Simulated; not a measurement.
# How long does r²SCAN take for CHNSi2?

CHNSi2 (SMILES N#C[SiH]=[Si]) has 5 atoms, and is taken here as neutral and with spin multiplicity 3, which need not be its ground state. A run at the r²SCAN-D4/def2-SVP level (69 basis functions) finished in 1.7 s, on 1 thread of an Intel Xeon 6975P-C (Granite Rapids). Every run below took under ten seconds.

Neighbour distances: Si–Si 2.20 Å, Si–C 1.86 Å, C–N 1.15 Å, Si–H 1.49 Å. Single points, run with an electronic-structure code. Settings: unrestricted. Hardware for each run: 1 thread of an Intel Xeon 6975P-C (Granite Rapids).

| Method | Basis | Energy (hartree) | Wall time | Notes |
| --- | --- | --- | --- | --- |
| r²SCAN-D4 | def2-SVP (69 functions) | −671.95506 | 1.7 s | no search from other starts |
| HF | STO-3G (29 functions) | −662.79631 | 0.36 s |  |

No cost ratio is given, since the runs differ in settings. ⟨S²⟩ of the unrestricted determinant reaches 2.16, against 2.00 for a pure spin state.

The r²SCAN-D4/def2-SVP run was launched with `dft run input.yaml --threads 1 --pin off --max-ram 2610MiB --events-out events.jsonl --progress --plain --runs-dir runs`.

Times are wall-clock times, each measured once on a host shared with other jobs, which makes it rough. The times of the program are those of a development build of December 2026. Unless noted, its times include a search for a lower state from other starts. The results hold for the settings shown, and need not be converged.
